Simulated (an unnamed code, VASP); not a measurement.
# Timings for In5Ga4As9: HSE06 and more

The system is an interface cell of composition In5Ga4As9. A run at the HSE06 level (18 atoms, 4×4×1 k mesh) finished in 12 s in the unnamed code, on one NVIDIA GB200 GPU and 8 threads of an Arm Neoverse V2.

Cell: 18 atoms, edges of 4.002, 4.002 and 31.477 Å, angles of 90°, 90° and 120°. Single points with forces, populations and analysis of states, run with the unnamed code. Settings: a 4×4×1 k mesh; no spin polarisation. Each run used one NVIDIA GB200 GPU and 8 threads of an Arm Neoverse V2.
- r²SCAN (plane waves to 500 eV with PAW): 2.9 s; gap 0.06 eV, largest force 0.067 eV/Å
- HSE06 (plane waves to 420 eV with PAW): 12 s; gap 0.41 eV, largest force 0.090 eV/Å

No cost ratio is given, since the runs differ in settings.

The cell is the same as above. Single points with forces and stress, run with VASP 6.6.1. Settings: no spin polarisation.
- PBEsol (plane waves to 400 eV with PAW (As, Ga_d, In_d); 6×6×1 mesh): no gap, largest force 0.014 eV/Å
- r²SCAN (plane waves to 440 eV with PAW (As, Ga_d, In_d); 4×4×1 mesh): gap 0.09 eV, largest force 0.046 eV/Å

The HSE06 run was launched with `dft run in.yaml --threads 8 --pin off --max-ram 118750MiB --runs-dir r --events-out ev --progress --plain --backend cuda --devices 0, --max-vram 170GiB`.

Each time is the wall time of a single run on a shared host, where other jobs can slow it. Other jobs may have used the GPU too. The times of the unnamed code are those of a development build of December 2026. Gaps lie between the cell's highest filled and lowest empty level on the k mesh. Results belong to these settings; their convergence is not shown here.
